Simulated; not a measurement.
# ZnBiF5: results and run times by method

The system is a periodic cell of composition ZnBiF5. A run at the r²SCAN level (14 atoms, 4×4×3 k mesh) needed 2.6 min, on 1 thread of an Arm Neoverse V1. Every run below took under five minutes.

Cell: 14 atoms, edges of 5.813, 5.816 and 8.372 Å, angles of 100.2°, 108° and 107.4°, 17.51 Å³ per atom. Single points with forces, stress, populations and field gradients, computed with an electronic-structure code. Settings: a 4×4×3 k mesh; no spin polarisation. Hardware for each run: 1 thread of an Arm Neoverse V1.

| Method | Basis | Gap (eV) | Pressure (GPa) | Largest force (eV/Å) | Wall time |
| --- | --- | --- | --- | --- | --- |
| PBE | PAW, 420 eV | 3.81 | −0.5 | 0.231 | 71 s |
| r²SCAN | PAW, 500 eV | 4.35 | −3.7 | 0.347 | 2.6 min |

No cost ratio is given, since the runs differ in settings.

The r²SCAN run was launched with `dft run input.yaml --threads 1 --pin off --max-ram 2560MiB --backend cpu --events-out ev --progress --plain --runs-dir out`.

Each time is the wall time of a single run on a host shared with other jobs, which makes it rough. The times of the program are those of a development build of December 2026. Gaps are read on the k mesh, which can miss the band edges. The results hold for the settings shown, and need not be converged.
